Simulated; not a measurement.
# Timings for C8H16: PBE, CCSD(T) and more

C8H16 has 24 atoms, and is taken here with a charge of +1 and with spin multiplicity 2. A run at the CCSD(T)/def2-TZVPP level (472 basis functions) finished in 12 min, on one NVIDIA H100 GPU and 4 threads of an AMD EPYC 7R13 (Zen 3).

Neighbour distances: C–C 1.52 to 1.53 Å, C–H 1.09 to 1.10 Å. Single points, run with an electronic-structure code. Settings: unrestricted. Each one ran with one NVIDIA H100 GPU and 4 threads of an AMD EPYC 7R13 (Zen 3).

| Method | Basis | Energy (hartree) | Correlation energy (hartree) | Wall time | Notes |
| --- | --- | --- | --- | --- | --- |
| PBE-D4 | def2-TZVPP (472 functions) | −313.83508 | – | 19 s |  |
| r²SCAN-D4 | def2-TZVPP (472 functions) | −314.06854 | – | 22 s |  |
| B3LYP-D4 | def2-TZVPP (472 functions) | −314.29364 | – | 21 s |  |
| PBE0-D4 | def2-TZVPP (472 functions) | −313.87932 | – | 21 s |  |
| ωB97M-V | def2-TZVPP (472 functions) | −314.06085 | – | 24 s |  |
| B2PLYP | def2-TZVPP (472 functions) | −313.93644 | – | 17 s | 8 frozen orbitals |
| MP2 | def2-QZVPP (936 functions) | −313.48313 | −1.45556 | 3.1 min | 8 frozen orbitals |
| CCSD(T) | def2-TZVPP (472 functions) | −313.53616 | −1.52318 | 12 min | 8 frozen orbitals |

No ratio to PBE-D4/def2-TZVPP is drawn for the higher levels, because of different settings or searches for a lower state.

The CCSD(T)/def2-TZVPP run was launched with `dft run in.yaml --threads 4 --pin off --events-out ev --progress --plain --max-ram 66560MiB --backend cuda --devices 0, --max-vram 37GiB`.

Each time is the wall time of a single run on a host shared with other jobs, which makes it rough. Other jobs may have used the GPU too. The times of the program are those of a development build of December 2026. Unless noted, its times include a search for a lower state from other starts. Results belong to these settings; their convergence is not shown here.
